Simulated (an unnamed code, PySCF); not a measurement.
# C2F3N at 2 levels of theory: results, times and hardware

C2F3N (SMILES N#CC(F)(F)F) has 6 atoms, and is taken here as neutral and with spin multiplicity 3, which need not be its ground state. A run at the B3LYP-D4/def2-TZVP level (186 basis functions) needed 9.8 min in PySCF, on 4 threads of an Intel Xeon at 2.7 GHz.

Neighbour distances: C–F 1.34 Å, C–N 1.15 Å, C–C 1.48 Å. Single point, run with PySCF 2.14.0. Settings: def2-TZVP (186 functions); unrestricted; density fitting. B3LYP-D4 took 9.8 min on 4 threads of an Intel Xeon at 2.7 GHz. Result: energy −430.41141 hartree, dipole 0.39 D.

Another geometry was used too. Neighbour distances: C–F 1.34 Å, C–N 1.14 Å, C–C 1.48 Å. Single point, computed with the unnamed code. Settings: def2-SVP (84 functions); unrestricted; no search from other starts; r²SCAN-D4. Result: energy −429.69178 hartree.

The B3LYP-D4/def2-TZVP run was launched with `python input.py`.

Times are wall-clock times, each measured once on a host shared with other jobs, which makes it rough. The results hold for the settings shown, and need not be converged.
